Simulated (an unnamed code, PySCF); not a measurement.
How long does CCSD(T) take for C2H9FSSi2?

C2H9FSSi2 (SMILES C[SiH2]S[SiH](C)F) has 15 atoms, and is taken here as neutral and with spin multiplicity 1. A run at the CCSD(T)/def2-SVP level (141 basis functions) took 20 s in the unnamed code, on 4 threads of an Arm Neoverse V1.

Neighbour distances include: Si–S 2.15 to 2.18 Å, Si–F 1.65 Å, Si–C 1.87 to 1.88 Å, Si–H 1.50 to 1.51 Å. Single points, computed with the unnamed code. Each one ran with 4 threads of an Arm Neoverse V1.

Method   Basis                       Energy (hartree)  Correlation energy (hartree)  Wall time  Notes
MP2      def2-TZVPP (345 functions)  −1157.10395       −1.03053                      9.0 s      18 frozen orbitals
CCSD(T)  def2-SVP (141 functions)    −1156.40694       −0.89903                      20 s       18 frozen orbitals

No ratio is drawn from the two times, since the runs differ in settings.

Another geometry was used too. Neighbour distances include: Si–S 2.14 to 2.16 Å, Si–F 1.62 Å, Si–C 1.88 to 1.89 Å, Si–H 1.45 to 1.46 Å. NMR calculation with field gradients and fields on a grid, run with PySCF 2.14.0 (with in-house routines). Settings: pcSseg-1 (168 functions); density fitting; PBE0. Result: mean C shielding 187.5 ppm, mean H shielding 29.61 ppm, HOMO–LUMO gap 7.75 eV.

Another geometry was used too. Neighbour distances include: Si–S 2.14 to 2.17 Å, Si–F 1.62 Å, Si–C 1.88 to 1.89 Å, Si–H 1.45 to 1.46 Å. Single point, computed with the unnamed code. Settings: def2-SVP (141 functions); no search from other starts. r²SCAN-D4 took 2.1 s on 4 threads of an Arm Neoverse V1. Result: energy −1158.17242 hartree.

The CCSD(T)/def2-SVP run was launched with:
    dft run input.yaml --threads 4 --pin off --max-ram 7830MiB --events-out events.jsonl --progress --plain --runs-dir runs

Times are wall-clock times, each measured once on a shared host, where other jobs can slow it. The unnamed code was a development build of December 2026, and later builds may differ in speed. Unless noted, its times include a search for a lower state from other starts. The results hold for the settings shown, and need not be converged.
